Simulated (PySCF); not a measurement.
# LaH2OCl3: results and run times by method

LaH2OCl3 has 7 atoms, and is taken here with a charge of −1 and with spin multiplicity 1. A run at the B3LYP level (109 basis functions) needed 8.5 s in PySCF, on 2 threads of an Arm Neoverse V1, building on an earlier run. Every run below took under a minute.

Neighbour distances: La–Cl 2.81 to 2.88 Å, La–O 2.82 Å, O–H 0.97 Å. Single points with forces, computed with PySCF 2.14.0. Settings: La lcecp-0-SVP with ECP47, Cl def2-SVP, O def2-SVP, H def2-SVP (109 functions); density fitting; one f electron in the core, outside the multiplicity; started from an earlier run. Each one ran with 2 threads of an Arm Neoverse V1.
- B3LYP: 8.5 s; energy −1483.03119 hartree, HOMO–LUMO gap 5.48 eV
- ωB97X: 11 s; energy −1482.96756 hartree, HOMO–LUMO gap 9.75 eV

No cost ratio is given, because of a start from an earlier run.

The B3LYP run was launched with `OMP_NUM_THREADS=2 python run.py`.

Times are wall-clock times, each measured once on a host shared with other jobs, which makes it rough. Results belong to these settings; their convergence is not shown here.
